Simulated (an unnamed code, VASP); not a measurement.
How long does HSE06 take for In2AsN?

The system is a crystal of composition In2AsN. A run at the HSE06 level (8 atoms, 4×2×2 k mesh) finished in 89 s in the unnamed code, on 4 threads of an AMD EPYC 7R43 (Zen 3).

Cell: 8 atoms, space group Pmn2_1, edges of 3.851, 6.948 and 6.293 Å, angles of 90°, 21.05 Å³ per atom. Single points with forces, stress and bands on a path, run with the unnamed code. Settings: no spin polarisation. Hardware for each run: 4 threads of an AMD EPYC 7R43 (Zen 3).

Method  Basis        k mesh  Gap (eV)  Pressure (GPa)  Largest force (eV/Å)  Wall time  Notes
PBE     PAW, 420 eV  6×4×4   none      2.7             0.073                 18 s       also fields on a grid
r²SCAN  PAW, 500 eV  6×4×4   0.06      0.0             0.005                 14 s
HSE06   PAW, 420 eV  4×2×2   0.14      −0.4            0.131                 89 s       also fields on a grid

No ratio to PBE is drawn for r²SCAN or HSE06, since the runs differ in settings.

Starting cell: 8 atoms, space group Pmn2_1, edges of 3.880, 7.047 and 6.371 Å, angles of 90°, 21.78 Å³ per atom. Relaxation of cell and atoms, computed with VASP 6.6.1. Settings: plane waves to 660 eV with PAW (As, In_d, N); a 6×4×4 k mesh; no spin polarisation. r²SCAN result: relaxed volume 21.11 Å³/atom, gap 0.06 eV.

r²SCAN includes a first relaxation with PBE.

The HSE06 run was launched with:
    dft run input.yaml --threads 4 --pin off --max-ram 6451MiB --backend cpu --events-out ev --progress --plain --runs-dir out

Each time is the wall time of a single run on a host shared with other jobs, which makes it rough. The times of the unnamed code are those of a development build of December 2026. Gaps are read on the k mesh, which can miss the band edges. Results belong to these settings; their convergence is not shown here.
